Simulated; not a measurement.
# The cost of calculations on C5H4BFO

C5H4BFO (SMILES O=CC1=C(F)C=CB1) has 12 atoms, and is taken here as neutral and with spin multiplicity 1. A run at the r²SCAN-D4/def2-SVP level (132 basis functions) needed 2.1 s, on 2 threads of an Intel Xeon 6975P-C (Granite Rapids).

Neighbour distances include: C–F 1.32 Å, C–O 1.21 Å, C–C 1.34 to 1.48 Å, B–C 1.57 to 1.58 Å. Single points, run with an electronic-structure code. Each one ran with 2 threads of an Intel Xeon 6975P-C (Granite Rapids).
- r²SCAN-D4 (def2-SVP, 132 functions; no search from other starts): 2.1 s; energy −392.27679 hartree, HOMO–LUMO gap 1.22 eV
- HF (STO-3G, 44 functions): 0.22 s; energy −385.51175 hartree

No ratio is drawn from the two times, since the runs differ in settings.

The r²SCAN-D4/def2-SVP run was launched with `dft run input.yaml --threads 2 --pin off --max-ram 5220MiB --events-out events.jsonl --progress --plain --runs-dir runs`.

Times are wall-clock times, each measured once on a host shared with other jobs, which makes it rough. The program was a development build of December 2026, and later builds may differ in speed. Unless noted, its times include a search for a lower state from other starts. The results hold for the settings shown, and need not be converged.
